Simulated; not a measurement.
How long does B97M-V take for C4H8S?

C4H8S has 13 atoms, and is taken here with a charge of +1 and with spin multiplicity 2. A run at the B97M-V/def2-TZVPP level (278 basis functions) took 9.5 s, on 4 threads of an Arm Neoverse V1. Every run below took under a minute.

Neighbour distances: C–S 1.78 Å, C–C 1.31 to 1.50 Å, S–H 1.35 Å, C–H 1.03 to 1.18 Å. The geometry need not be a minimum. Single point, run with an electronic-structure code. Settings: 6-31++G** (142 functions); unrestricted; density fitting. revPBE-D4 took 11 s on 4 threads of an Arm Neoverse V1. Result: energy −554.99454 hartree.

Another geometry was used too. Neighbour distances: C–S 1.77 Å, C–C 1.30 to 1.59 Å, S–H 1.40 Å, C–H 1.04 to 1.16 Å. The geometry need not be a minimum. Single point, run with an electronic-structure code. Settings: def2-TZVPP (278 functions); restricted open-shell; no search from other starts. B97M-V took 9.5 s on 4 threads of an Arm Neoverse V1. Result: energy −555.05260 hartree.

The B97M-V/def2-TZVPP run was launched with:
    dft run in.yaml --threads 4 --pin off --events-out ev --progress --plain --max-ram 10444MiB

Each time is the wall time of a single run on a shared host, where other jobs can slow it. The times of the program are those of a development build of December 2026. Unless noted, its times include a search for a lower state from other starts. Results belong to these settings; their convergence is not shown here.
